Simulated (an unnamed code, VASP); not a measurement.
What r²SCAN cost for Rb2PtTe3

The system is a crystal of composition Rb2PtTe3. A relaxation of cell and atoms at the r²SCAN+rVV10 level (6 atoms, 4×6×4 k mesh) took 3.2 min in the unnamed code, on 2 threads of an AMD EPYC 7R13 (Zen 3).

Starting cell: 6 atoms, space group Pmm2, edges of 5.304, 4.711 and 8.664 Å, angles of 90°, 36.08 Å³ per atom. Relaxation of cell and atoms, run with the unnamed code. Settings: plane waves to 500 eV with PAW; a 4×6×4 k mesh; no spin polarisation. r²SCAN+rVV10 took 3.2 min on 2 threads of an AMD EPYC 7R13 (Zen 3). Result: relaxed volume 36.39 Å³/atom, no gap.

The cell is the same as at the start above. Single point with forces and stress, computed with VASP 6.6.1. Settings: plane waves to 500 eV with PAW (Pt, Rb_sv, Te); a 4×4×2 k mesh; no spin polarisation; PBEsol. Result: no gap, pressure 0.0 GPa, largest force 0.009 eV/Å.

The r²SCAN+rVV10 run was launched with:
    dft run input.yaml --threads 2 --pin off --max-ram 20275MiB --backend cpu --events-out ev --progress --plain --runs-dir out

Each time is the wall time of a single run on a host shared with other jobs, which makes it rough. The unnamed code was a development build of December 2026, and later builds may differ in speed. Results belong to these settings; their convergence is not shown here.
